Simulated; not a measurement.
# AlNH5Cl at 2 levels of theory: results, times and hardware

AlNH5Cl has 8 atoms, and is taken here as neutral and with spin multiplicity 1. A geometry optimisation at the B3LYP-D4/def2-SVP level (75 basis functions) needed 25 s, on 1 thread of an Arm Neoverse V1. Every run below took under a minute.

Neighbour distances at the start include: Al–Cl 2.20 Å, Al–N 1.76 Å, Al–H 1.57 Å, N–H 1.02 Å. No bond of normal length joins AlNH3Cl and H2, which come within 2.50 Å. Geometry optimisation, run with an electronic-structure code. Settings: def2-SVP (75 functions). B3LYP-D4 took 25 s on 1 thread of an Arm Neoverse V1. Result: energy −760.24361 hartree, dipole 2.32 D.

Neighbour distances at the start include: Al–Cl 2.11 Å, Al–N 1.87 Å, Al–H 1.58 Å, N–H 1.02 Å. No bond of normal length joins AlNH3Cl and H2, which come within 2.27 Å. Geometry optimisation, computed with an electronic-structure code. Settings: def2-TZVP (135 functions). PBE took 9.9 s on 4 threads of an Arm Neoverse V2. Result: energy −760.10644 hartree, dipole 2.23 D.

The B3LYP-D4/def2-SVP run was launched with `dft run input.yaml --threads 1 --pin off --max-ram 2048MiB --backend cpu --events-out ev --progress --plain --runs-dir out`.

Each time is the wall time of a single run on a shared host, where other jobs can slow it. The program was a development build of December 2026, and later builds may differ in speed. Unless noted, its times include a search for a lower state from other starts. Results belong to these settings; their convergence is not shown here.
